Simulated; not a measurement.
GeSiH2OF at 4 levels of theory: results, times and hardware

GeSiH2OF (SMILES [F][Ge][O][SiH2]) has 6 atoms, and is taken here as neutral and with spin multiplicity 2. A run at the CCSD(T)/def2-SVP level (88 basis functions) needed 27 s, on 2 threads of an Intel Xeon at 2.5 GHz (Skylake/Cascade Lake).

Neighbour distances: Ge–F 1.77 Å, Ge–O 1.78 Å, Si–O 1.68 Å, Si–H 1.50 Å. Single points, computed with an electronic-structure code. Settings: unrestricted. Hardware for each run: 2 threads of an Intel Xeon at 2.5 GHz (Skylake/Cascade Lake).

Method   Basis                       Energy (hartree)  Correlation energy (hartree)  Dipole (D)  Wall time  Notes
PBE0     def2-TZVPD (195 functions)  −2542.34930       –                             1.57        18 s       also forces
MP2      def2-TZVPP (180 functions)  −2540.74149       −0.81355                      –           16 s       16 frozen orbitals
CCSD(T)  def2-SVP (88 functions)     −2540.01998       −0.69191                      –           27 s       16 frozen orbitals

No ratio to PBE0/def2-TZVPD is drawn for MP2/def2-TZVPP or CCSD(T)/def2-SVP, since the runs differ in settings.

Another geometry was used too. Neighbour distances: Ge–F 1.85 Å, Ge–O 1.76 Å, Si–O 1.62 Å, Si–H 1.45 to 1.46 Å. Single point, run with an electronic-structure code. Settings: def2-SVP (88 functions); unrestricted; no search from other starts. r²SCAN-D4 took 4.5 s on 2 threads of an Intel Xeon at 2.5 GHz (Skylake/Cascade Lake). Result: energy −2542.20427 hartree.

The CCSD(T)/def2-SVP run was launched with:
    dft run input.yaml --threads 2 --pin off --max-ram 4350MiB --events-out events.jsonl --progress --plain --runs-dir runs

Each time is the wall time of a single run on a host shared with other jobs, which makes it rough. The program was a development build of December 2026, and later builds may differ in speed. Unless noted, its times include a search for a lower state from other starts. Results belong to these settings; their convergence is not shown here.
